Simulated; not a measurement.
# The cost of calculations on AlN2H2F

AlN2H2F (SMILES N#[N+][AlH2-][F]) has 6 atoms, and is taken here as neutral and with spin multiplicity 3, which need not be its ground state. A run at the PBE0/def2-TZVPD level (175 basis functions) took 39 s, on 1 thread of an AMD EPYC (Zen 3). Every run below took under a minute.

Neighbour distances: Al–F 1.68 Å, Al–N 2.31 Å, N–N 1.10 Å, Al–H 1.58 Å. Single point, computed with an electronic-structure code. Settings: def2-TZVPD (175 functions); unrestricted. PBE0 took 39 s on 1 thread of an AMD EPYC (Zen 3). Result: energy −452.60808 hartree.

Another geometry was used too. Neighbour distances: Al–F 1.64 Å, Al–N 1.96 Å, N–N 1.10 Å, Al–H 1.55 Å. Single point, computed with an electronic-structure code. Settings: def2-SVP (70 functions); unrestricted; no search from other starts. r²SCAN-D4 took 6.9 s on 1 thread of an AMD EPYC (Zen 3). Result: energy −452.48733 hartree.

The PBE0/def2-TZVPD run was launched with `dft run input.yaml --threads 1 --pin off --max-ram 2610MiB --events-out events.jsonl --progress --plain --runs-dir runs`.

Each time is the wall time of a single run on a shared host, where other jobs can slow it. The times of the program are those of a development build of December 2026. Unless noted, its times include a search for a lower state from other starts. The results hold for the settings shown, and need not be converged.
